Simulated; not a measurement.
Na2Sn: results and run times by method

Na2Sn has 3 atoms, and is taken here as neutral and with spin multiplicity 5, which need not be its ground state. A run at the CCSD(T)/def2-TZVPP level (114 basis functions) finished in 9.0 s, on 4 threads of an Arm Neoverse V2, building on an earlier run. Every run below took under ten seconds.

Neighbour distances: Na–Sn 3.20 Å, Na–Na 3.31 Å. Single points, run with an electronic-structure code. Settings: unrestricted; core potential; started from an earlier run. Each one ran with 4 threads of an Arm Neoverse V2.

Method     Basis                       Energy (hartree)  Correlation energy (hartree)  Wall time  Notes
BLYP-D4    def2-TZVP (114 functions)   −538.80823        –                             1.5 s      no search from other starts
PBE-D4     def2-TZVP (114 functions)   −538.62882        –                             1.4 s      no search from other starts
r²SCAN-D4  def2-TZVP (114 functions)   −538.88480        –                             3.3 s      no search from other starts
HF         def2-TZVP (114 functions)   −537.08287        –                             0.70 s     no search from other starts
BHLYP-D4   def2-TZVP (114 functions)   −538.77409        –                             1.9 s      no search from other starts
HSE06-D4   def2-TZVP (114 functions)   −538.65738        –                             1.9 s      no search from other starts
PBE0-D4    def2-TZVP (114 functions)   −538.66826        –                             4.6 s
MP2        def2-TZVP (114 functions)   −537.69587        −0.61297                      1.1 s      6 frozen orbitals; no search from other starts
RPA@PBE    def2-TZVP (114 functions)   −537.95787        −0.89729                      2.5 s      6 frozen orbitals; no search from other starts
CCSD(T)    def2-TZVPP (114 functions)  −537.71340        −0.63050                      9.0 s      6 frozen orbitals; no search from other starts

No ratio to PBE-D4/def2-TZVP is drawn for the higher levels, because of different settings or a start from an earlier run.

The CCSD(T)/def2-TZVPP run was launched with:
    dft run in.yaml --threads 4 --pin off --events-out ev --progress --plain --max-ram 3916MiB

Times are wall-clock times, each measured once on a shared host, where other jobs can slow it. The times of the program are those of a development build of December 2026. Unless noted, its times include a search for a lower state from other starts. The results hold for the settings shown, and need not be converged.
